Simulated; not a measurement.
# What HF and r²SCAN cost for C2HFLi

C2HFLi has 5 atoms, and is taken here with a charge of −1 and with spin multiplicity 1. A run at the r²SCAN-D4/def2-SVPD level (83 basis functions) needed 2.1 s, on 1 thread of an Arm Neoverse V1. Every run below took under ten seconds.

Neighbour distances: C–C 1.29 Å, Li–C 1.84 to 2.00 Å, C–H 1.10 Å. No bond of normal length joins C2HLi and F, which come within 1.83 Å. Single points, computed with an electronic-structure code. Each one ran with 1 thread of an Arm Neoverse V1.

| Method | Basis | Energy (hartree) | Wall time | Notes |
| --- | --- | --- | --- | --- |
| r²SCAN-D4 | def2-SVPD (83 functions) | −183.85769 | 2.1 s | no search from other starts |
| HF | STO-3G (21 functions) | −180.45484 | 0.10 s |  |

No cost ratio is given, since the runs differ in settings.

The r²SCAN-D4/def2-SVPD run was launched with `dft run input.yaml --threads 1 --pin off --max-ram 2610MiB --events-out events.jsonl --progress --plain --runs-dir runs`.

Times are wall-clock times, each measured once on a shared host, where other jobs can slow it. The program was a development build of December 2026, and later builds may differ in speed. Unless noted, its times include a search for a lower state from other starts. Results belong to these settings; their convergence is not shown here.
